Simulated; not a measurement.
# How long does CCSD(T) take for WN2H2Br2?

WN2H2Br2 has 7 atoms, and is taken here with a charge of +1 and with spin multiplicity 2. A run at the CCSD(T)/def2-SVP level (134 basis functions) took 6.5 s, on one NVIDIA H100 GPU and 2 threads of an AMD EPYC 7R13 (Zen 3), building on an earlier run. Every run below took under a minute.

Neighbour distances: W–Br 2.45 Å, W–N 1.76 Å, N–H 1.02 Å. Single points, computed with an electronic-structure code. Settings: unrestricted; no search from other starts; core potential.

| Method | Basis | Energy (hartree) | Correlation energy (hartree) | Wall time | Hardware | Notes |
| --- | --- | --- | --- | --- | --- | --- |
| PBE-D4 | def2-TZVP (210 functions) | −5325.15561 | – | 8.6 s | 2 threads, AMD EPYC 7R13 (Zen 3) | started from an earlier run |
| PBE0-D4 | def2-TZVP (210 functions) | −5325.24565 | – | 53 s | 2 threads, AMD EPYC 7R13 (Zen 3) |  |
| r²SCANh-D4 | def2-TZVP (210 functions) | −5325.89747 | – | 30 s | 2 threads, AMD EPYC 7R13 (Zen 3) | started from an earlier run |
| CCSD(T) | def2-SVP (134 functions) | −5321.50193 | −1.15526 | 6.5 s | 1 × NVIDIA H100 + 2 threads, AMD EPYC 7R13 (Zen 3) | 20 frozen orbitals; started from an earlier run |

No ratio to PBE-D4/def2-TZVP is drawn for PBE0-D4/def2-TZVP, r²SCANh-D4/def2-TZVP or CCSD(T)/def2-SVP, because of different hardware or settings or a start from an earlier run. ⟨S²⟩ of the unrestricted determinant reaches 1.39, against 0.75 for a pure spin state.

The CCSD(T)/def2-SVP run was launched with `dft run in.yaml --threads 2 --pin off --events-out ev --progress --plain --max-ram 22528MiB --backend cuda --devices 0, --max-vram 18GiB`.

Times are wall-clock times, each measured once on a shared host, where other jobs can slow it. Other jobs may have used the GPU too. The times of the program are those of a development build of December 2026. Results belong to these settings; their convergence is not shown here.
